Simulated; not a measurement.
Timings for CH4GaO: PBE, CCSD(T) and more

CH4GaO (SMILES [CH2-][GaH][OH]) has 7 atoms, and is taken here with a charge of −1 and with spin multiplicity 1. A run at the CCSD(T)/def2-TZVPPD level (199 basis functions) needed 90 s, on 2 threads of an Arm Neoverse V1.

Neighbour distances include: Ga–O 1.87 Å, Ga–C 1.84 Å, Ga–H 1.59 Å, O–H 0.96 Å. Single points, run with an electronic-structure code. Settings: def2-TZVPPD (199 functions). Each one ran with 2 threads of an Arm Neoverse V1.

Method     Energy (hartree)  Correlation energy (hartree)  HOMO–LUMO gap (eV)  Wall time  Notes
PBE-D4     −2040.23269       –                             –                   2.6 s
r²SCAN-D4  −2040.58453       –                             –                   6.0 s
B3LYP-D4   −2040.72218       –                             –                   3.9 s
PBE0-D4    −2040.27178       –                             3.52                3.4 s
ωB97M-V    −2040.50130       –                             –                   12 s
CCSD(T)    −2039.05973       −0.72084                      –                   90 s       11 frozen orbitals

At the same numerical settings on the same kind of machine, r²SCAN-D4 took about 2.3 times as long as PBE-D4, ωB97M-V about 4.6 times and CCSD(T) about 34 times. The highest filled level lies above zero in at least one run, where the extra charge is then held only by the finite basis.

The CCSD(T) run was launched with:
    dft run in.yaml --threads 2 --pin off --events-out ev --progress --plain --max-ram 4352MiB

Each time is the wall time of a single run on a host shared with other jobs, which makes it rough. The times of the program are those of a development build of December 2026. Unless noted, its times include a search for a lower state from other starts. Results belong to these settings; their convergence is not shown here.
